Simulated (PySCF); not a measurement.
# The cost of calculations on C6H9NP

C6H9NP (SMILES [CH-]=C=CP(N)C1CC1) has 17 atoms, and is taken here with a charge of −1 and with spin multiplicity 1. A run at the M06/ma-def2-SVP level (193 basis functions) needed 22 s in PySCF, on 1 thread of an Intel Xeon Platinum 8259CL (Cascade Lake). Every run below took under a minute.

Neighbour distances include: P–N 1.78 Å, C–P 1.74 to 1.90 Å, C–C 1.22 to 1.50 Å, N–H 1.02 Å. Single points, computed with PySCF 2.14.0 (with in-house routines). Settings: ma-def2-SVP (193 functions); density fitting. Each run used 1 thread of an Intel Xeon Platinum 8259CL (Cascade Lake).
- M06: 22 s; energy −629.52480 hartree, HOMO–LUMO gap 2.67 eV
- M06-2X (continuum solvent, chloroform): 51 s; energy −629.67639 hartree, HOMO–LUMO gap 5.63 eV

No ratio is drawn from the two times, since the runs differ in settings.

Each time is the wall time of a single run on a host shared with other jobs, which makes it rough. Results belong to these settings; their convergence is not shown here.
